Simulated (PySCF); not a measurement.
C8H12: results and run times by method

C8H12 (SMILES C#CC1CCCC1C) has 20 atoms, and is taken here as neutral and with spin multiplicity 1. An NMR calculation at the PBE0/pcSseg-1 level (196 basis functions) needed 30 s in PySCF, on 1 thread of an Intel Xeon Platinum 8488C (Sapphire Rapids). Every run below took under a minute.

Neighbour distances: C–C 1.20 to 1.55 Å, C–H 1.05 to 1.10 Å. NMR calculation with field gradients, run with PySCF 2.14.0 (with in-house routines). Settings: pcSseg-1 (196 functions); density fitting. PBE0 took 30 s on 1 thread of an Intel Xeon Platinum 8488C (Sapphire Rapids). Result: mean C shielding 138.6 ppm, mean H shielding 30.07 ppm, HOMO–LUMO gap 8.64 eV.

Another geometry was used too. Neighbour distances: C–C 1.20 to 1.54 Å, C–H 1.06 to 1.10 Å. Single point, run with PySCF 2.14.0 (with in-house routines). Settings: cc-pVDZ (172 functions); density fitting; continuum solvent, dimethylsulfoxide. B97-D took 14 s on 1 thread of an Intel Xeon Platinum 8488C (Sapphire Rapids). Result: energy −311.76806 hartree, HOMO–LUMO gap 6.69 eV, dipole 1.24 D.

Times are wall-clock times, each measured once on a host shared with other jobs, which makes it rough. Results belong to these settings; their convergence is not shown here.
